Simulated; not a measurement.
# C4H5ClN2O: results and run times by method

C4H5ClN2O (SMILES OCn1cnc(Cl)c1) has 13 atoms, and is taken here as neutral and with spin multiplicity 3, which need not be its ground state. A run at the PBE0/def2-SVPD level (210 basis functions) finished in 12 s, on 4 threads of an Arm Neoverse V1.

Neighbour distances include: C–Cl 1.72 Å, C–O 1.39 Å, C–N 1.32 to 1.45 Å, C–C 1.38 Å. Single point, run with an electronic-structure code. Settings: def2-SVPD (210 functions); unrestricted. PBE0 took 12 s on 4 threads of an Arm Neoverse V1. Result: energy −799.30219 hartree.

Another geometry was used too. Neighbour distances include: C–Cl 1.70 Å, C–O 1.39 Å, C–N 1.30 to 1.44 Å, C–C 1.37 Å. Single point, computed with an electronic-structure code. Settings: def2-SVP (141 functions); unrestricted; no search from other starts. r²SCAN-D4 took 4.5 s on 4 threads of an Arm Neoverse V1. Result: energy −799.58141 hartree.

The PBE0/def2-SVPD run was launched with `dft run input.yaml --threads 4 --pin off --max-ram 7830MiB --events-out events.jsonl --progress --plain --runs-dir runs`.

Times are wall-clock times, each measured once on a host shared with other jobs, which makes it rough. The times of the program are those of a development build of December 2026. Unless noted, its times include a search for a lower state from other starts. Results belong to these settings; their convergence is not shown here.
